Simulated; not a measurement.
# Timings for SrHf7O16: PBE, HSE06 and more

The system is a supercell of composition SrHf7O16. A run at the HSE06 level (24 atoms, 1×1×1 shifted k mesh) finished in 32 s, on one NVIDIA H100 GPU and 2 threads of an AMD EPYC 7R13 (Zen 3), building on an earlier run.

Cell: 24 atoms, edges of 7.192, 7.352 and 7.330 Å, angles of 58.7°, 60.8° and 60.5°, 11.41 Å³ per atom. Single points with forces, computed with an electronic-structure code. Settings: a 1×1×1 shifted k mesh; spin-polarised; total moment held. Hardware for each run: one NVIDIA H100 GPU and 2 threads of an AMD EPYC 7R13 (Zen 3).
- PBE (plane waves to 550 eV with PAW (an earlier set)): 4.0 s; gap 0.21 eV, largest force 0.017 eV/Å, net moment 2.00 μB
- r²SCAN (plane waves to 500 eV with PAW (an earlier set)): 9.4 s; gap 0.29 eV, largest force 0.292 eV/Å, net moment 2.00 μB
- HSE06 (plane waves to 420 eV with PAW (an earlier set); started from an earlier run; also populations, field gradients and analysis of states): 32 s; gap 0.95 eV, largest force 0.814 eV/Å, net moment 2.00 μB

No ratio to PBE is drawn for r²SCAN or HSE06, since the runs differ in settings. At one k point in this cell, the results of HSE06 may be off.

Times are wall-clock times, each measured once on a shared host, where other jobs can slow it. Other jobs may have used the GPU too. The program was a development build of December 2026, and later builds may differ in speed. With spin, its times can include a search for a lower state. Gaps lie between the cell's highest filled and lowest empty level on the k mesh. The 1×1×1 mesh is coarse, and a denser one would cost more. The results hold for the settings shown, and need not be converged.
